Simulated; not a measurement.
# How long does PBE0 take for C6H5Br?

C6H5Br (SMILES C#CC=CC(=C)Br) has 12 atoms, and is taken here as neutral and with spin multiplicity 3, which need not be its ground state. A run at the PBE0/def2-SVPD level (201 basis functions) needed 31 s, on 2 threads of an Intel Xeon Platinum 8488C (Sapphire Rapids). Every run below took under a minute.

Neighbour distances: C–Br 1.92 Å, C–C 1.22 to 1.45 Å, C–H 1.07 to 1.10 Å. Single point, run with an electronic-structure code. Settings: def2-SVPD (201 functions); unrestricted. PBE0 took 31 s on 2 threads of an Intel Xeon Platinum 8488C (Sapphire Rapids). Result: energy −2804.54970 hartree.

Another geometry was used too. Neighbour distances: C–Br 1.92 Å, C–C 1.20 to 1.44 Å, C–H 1.05 to 1.08 Å. Single point, computed with an electronic-structure code. Settings: def2-SVP (141 functions); unrestricted; no search from other starts. r²SCAN-D4 took 8.1 s on 2 threads of an Intel Xeon Platinum 8488C (Sapphire Rapids). Result: energy −2804.97190 hartree.

The PBE0/def2-SVPD run was launched with `dft run input.yaml --threads 2 --pin off --max-ram 5220MiB --events-out events.jsonl --progress --plain --runs-dir runs`.

Times are wall-clock times, each measured once on a host shared with other jobs, which makes it rough. The program was a development build of December 2026, and later builds may differ in speed. Unless noted, its times include a search for a lower state from other starts. The results hold for the settings shown, and need not be converged.
